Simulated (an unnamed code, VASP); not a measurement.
# The cost of calculations on Ga2SbN

The system is a crystal of composition Ga2SbN. A run at the HSE06 level (8 atoms, 4×4×2 k mesh) finished in 1.8 min in the unnamed code, on one NVIDIA H100 GPU and 2 threads of an AMD EPYC 7R13 (Zen 3).

Cell: 8 atoms, space group P-4m2, edges of 3.792, 3.792 and 10.412 Å, angles of 90°, 18.72 Å³ per atom. Single points with forces, stress and bands on a path, computed with the unnamed code. Settings: no spin polarisation.

| Method | Basis | k mesh | Gap (eV) | Pressure (GPa) | Largest force (eV/Å) | Wall time | Hardware | Notes |
| --- | --- | --- | --- | --- | --- | --- | --- | --- |
| PBE | PAW, 420 eV | 6×6×4 | none | 3.4 | 0.321 | 22 s | 2 threads, AMD EPYC 7R13 (Zen 3) | also fields on a grid |
| r²SCAN | PAW, 500 eV | 6×6×4 | none | 0.0 | 0.016 | 23 s | 2 threads, AMD EPYC 7R13 (Zen 3) |  |
| HSE06 | PAW, 420 eV | 4×4×2 | none | −0.1 | 0.157 | 1.8 min | 1 × NVIDIA H100 + 2 threads, AMD EPYC 7R13 (Zen 3) |  |

No ratio to PBE is drawn for r²SCAN or HSE06, since the runs differ in hardware or settings.

Starting cell: 4 atoms, space group P-4m2, edges of 3.612, 3.612 and 6.003 Å, angles of 90°, 19.58 Å³ per atom. Relaxation of cell and atoms, computed with VASP 6.6.1. Settings: plane waves to 660 eV with PAW (Ga_d, N, Sb); a 6×6×4 k mesh; no spin polarisation. r²SCAN result: relaxed volume 18.94 Å³/atom, no gap.

r²SCAN includes a first relaxation with PBE.

Each step of the r²SCAN (VASP) run was launched with `mpirun -np 1 vasp_std > vasp.out`.

Times are wall-clock times, each measured once on a host shared with other jobs, which makes it rough. Other jobs may have used the GPU too. The unnamed code was a development build of December 2026, and later builds may differ in speed. The results hold for the settings shown, and need not be converged.
